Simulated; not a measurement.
# What PBE and CCSD(T) cost for CH5AlS

CH5AlS has 8 atoms, and is taken here with a charge of −1 and with spin multiplicity 2. A run at the CCSD(T)/def2-TZVPD level (171 basis functions) finished in 52 s, on 4 threads of an Arm Neoverse V2, building on an earlier run.

Neighbour distances: Al–S 2.17 Å, C–S 1.83 Å, Al–H 1.58 Å, C–H 1.09 Å. Single points, run with an electronic-structure code. Settings: def2-TZVPD (171 functions); unrestricted; no search from other starts; started from an earlier run. Each one ran with 4 threads of an Arm Neoverse V2.
- PBE-D4: 2.6 s; energy −681.42054 hartree
- r²SCAN-D4: 4.9 s; energy −681.70729 hartree
- PBE0-D4: 3.3 s; energy −681.48438 hartree
- CCSD(T) (11 frozen orbitals): 52 s; energy −680.76647 hartree, correlation energy −0.50888 hartree

No ratio to PBE-D4 is drawn for r²SCAN-D4, PBE0-D4 or CCSD(T), because of different settings or a start from an earlier run. The highest filled level lies above zero in at least one run, where the extra charge is then held only by the finite basis.

The CCSD(T) run was launched with `dft run in.yaml --threads 4 --pin off --events-out ev --progress --plain --max-ram 3916MiB`.

Times are wall-clock times, each measured once on a shared host, where other jobs can slow it. The program was a development build of December 2026, and later builds may differ in speed. Results belong to these settings; their convergence is not shown here.
